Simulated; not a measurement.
# The cost of calculations on C5H9F

C5H9F (SMILES CC1CC(F)C1) has 15 atoms, and is taken here as neutral and with spin multiplicity 1. A run at the CCSD(T)/def2-SVP level (129 basis functions) finished in 32 s, on 2 threads of an Arm Neoverse V2. Every run below took under a minute.

Neighbour distances: C–F 1.38 Å, C–C 1.52 to 1.55 Å, C–H 1.10 Å. Single points, computed with an electronic-structure code. Hardware for each run: 2 threads of an Arm Neoverse V2.
- MP2 (def2-TZVPP, 312 functions; 6 frozen orbitals): 11 s; energy −295.20878 hartree, correlation energy −1.10229 hartree
- CCSD(T) (def2-SVP, 129 functions; 6 frozen orbitals): 32 s; energy −294.74497 hartree, correlation energy −0.97431 hartree

No ratio is drawn from the two times, since the runs differ in settings.

Another geometry was used too. Neighbour distances: C–F 1.38 Å, C–C 1.52 to 1.54 Å, C–H 1.09 Å. Single point, run with an electronic-structure code. Settings: def2-SVP (129 functions); no search from other starts. r²SCAN-D4 took 4.5 s on 2 threads of an Intel Xeon at 2.5 GHz (Skylake/Cascade Lake). Result: energy −295.37716 hartree.

The CCSD(T)/def2-SVP run was launched with `dft run input.yaml --threads 2 --pin off --max-ram 5220MiB --events-out events.jsonl --progress --plain --runs-dir runs`.

Times are wall-clock times, each measured once on a shared host, where other jobs can slow it. The program was a development build of December 2026, and later builds may differ in speed. Unless noted, its times include a search for a lower state from other starts. Results belong to these settings; their convergence is not shown here.
